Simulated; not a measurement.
HgPbF6: results and run times by method

The system is a crystal of composition HgPbF6. A run at the r²SCAN level (8 atoms, 4×4×4 k mesh) needed 10 s, on 1 thread of an Intel Xeon 6975P-C (Granite Rapids). Every run below took under five minutes.

Starting cell: 8 atoms, space group R-3, edges of 6.083 Å, angles of 51.4°, 15.87 Å³ per atom. Relaxation of cell and atoms, run with an electronic-structure code. Settings: plane waves to 420 eV with PAW; a 6×6×6 k mesh; no spin polarisation. PBE took 1.7 min on 1 thread of an Arm Neoverse V1. Result: relaxed volume 17.55 Å³/atom, gap 1.33 eV.

Another cell: 8 atoms, space group R-3, edges of 5.408, 5.408 and 5.807 Å, angles of 117.8°, 117.8° and 60°, 15.50 Å³ per atom. Single point with forces and stress, run with an electronic-structure code. Settings: plane waves to 500 eV with PAW; a 4×4×4 k mesh; no spin polarisation. r²SCAN took 10 s on 1 thread of an Intel Xeon 6975P-C (Granite Rapids). Result: no gap, pressure 9.5 GPa, largest force 2.625 eV/Å.

The forces show that the atoms are well away from equilibrium.

The r²SCAN run was launched with:
    dft run input.yaml --threads 1 --pin off --max-ram 2560MiB --backend cpu --events-out ev --progress --plain --runs-dir out

Times are wall-clock times, each measured once on a shared host, where other jobs can slow it. The times of the program are those of a development build of December 2026. Gaps are read on the k mesh, which can miss the band edges. The results hold for the settings shown, and need not be converged.
